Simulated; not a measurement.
C2H4Si: results and run times by method

C2H4Si (SMILES C[C]=[SiH+]) has 7 atoms, and is taken here with a charge of +1 and with spin multiplicity 2. A run at the r²SCAN-D4/def2-SVP level (66 basis functions) took 10 s, on 1 thread of an AMD EPYC (Zen 3). Every run below took under a minute.

Neighbour distances: Si–C 1.73 Å, C–C 1.45 Å, Si–H 1.45 Å, C–H 1.09 to 1.10 Å. Single points, computed with an electronic-structure code. Settings: unrestricted. Hardware for each run: 1 thread of an AMD EPYC (Zen 3).

Method     Basis                    Energy (hartree)  Wall time  Notes
r²SCAN-D4  def2-SVP (66 functions)  −367.41991        10 s       no search from other starts
HF         STO-3G (23 functions)    −362.37237        2.2 s

No ratio is drawn from the two times, since the runs differ in settings. ⟨S²⟩ of the unrestricted determinant reaches 1.50, against 0.75 for a pure spin state. A busy host probably lengthened the run of HF/STO-3G.

The r²SCAN-D4/def2-SVP run was launched with:
    dft run input.yaml --threads 1 --pin off --max-ram 2610MiB --events-out events.jsonl --progress --plain --runs-dir runs

Each time is the wall time of a single run on a host shared with other jobs, which makes it rough. The times of the program are those of a development build of December 2026. Unless noted, its times include a search for a lower state from other starts. The results hold for the settings shown, and need not be converged.
